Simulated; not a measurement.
# NiB6 at 6 levels of theory: results, times and hardware

NiB6 has 7 atoms, and is taken here as neutral and with spin multiplicity 3, which need not be its ground state. A run at the PBE0-D4/def2-TZVP level (231 basis functions) needed 46 s, on 4 threads of an Arm Neoverse N1, building on an earlier run.

Neighbour distances: Ni–B 2.04 to 2.36 Å, B–B 1.57 to 1.91 Å. Single points, run with an electronic-structure code. Settings: unrestricted; no search from other starts. Hardware for each run: 4 threads of an Arm Neoverse N1.
- PBE-D4 (def2-TZVP, 231 functions; started from an earlier run): 13 s; energy −1656.79280 hartree
- B97M-V (def2-TZVP, 231 functions; started from an earlier run): 1.7 min; energy −1656.99839 hartree
- r²SCAN-D4 (def2-TZVP, 231 functions; started from an earlier run): 35 s; energy −1657.13361 hartree
- HF (STO-3G, 48 functions): 1.9 s; energy −1635.95554 hartree
- BHLYP-D4 (def2-TZVP, 231 functions; started from an earlier run): 2.1 min; energy −1657.03224 hartree
- PBE0-D4 (def2-TZVP, 231 functions; started from an earlier run): 46 s; energy −1656.76739 hartree

No ratio to PBE-D4/def2-TZVP is drawn for the higher levels, because of a start from an earlier run. ⟨S²⟩ of the unrestricted determinant reaches 4.57, against 2.00 for a pure spin state.

The PBE0-D4/def2-TZVP run was launched with `dft run in.yaml --threads 4 --pin off --events-out ev --progress --plain --max-ram 8704MiB`.

Each time is the wall time of a single run on a host shared with other jobs, which makes it rough. The times of the program are those of a development build of December 2026. Results belong to these settings; their convergence is not shown here.
